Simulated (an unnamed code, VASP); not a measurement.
SrWO4: PBEsol and r²SCAN

The system is a crystal of composition SrWO4. A relaxation of cell and atoms at the r²SCAN+rVV10 level (6 atoms, 8×8×8 k mesh) needed 3.4 h in VASP, with 1 MPI rank on an Intel Xeon.

Starting cell: 6 atoms, space group R-3m, edges of 6.438 Å, angles of 33.3°, 11.97 Å³ per atom. Relaxation of cell and atoms, run with VASP 6.6.1. Settings: plane waves to 660 eV with PAW (O, Sr_sv, W_sv); an 8×8×8 k mesh; no spin polarisation. r²SCAN+rVV10 took 3.4 h with 1 MPI rank on an Intel Xeon. Result: relaxed volume 12.10 Å³/atom, gap 2.25 eV.

The time of r²SCAN+rVV10 includes a first relaxation with PBE, which took 57 min.

Starting cell: 6 atoms, space group P1, edges of 6.289, 6.255 and 6.352 Å, angles of 34°, 34.1° and 34°, 11.63 Å³ per atom. Relaxation of cell and atoms, run with the unnamed code. Settings: plane waves to 420 eV with PAW; a 6×6×6 k mesh; no spin polarisation; PBEsol. Result: relaxed volume 15.98 Å³/atom, gap 4.50 eV.

Each step of the r²SCAN+rVV10 run was launched with:
    mpirun -np 1 vasp_std > vasp.out

Each time is the wall time of a single run on a shared host, where other jobs can slow it. The unnamed code was a development build of December 2026. Gaps are read on the k mesh, which can miss the band edges. Results belong to these settings; their convergence is not shown here.
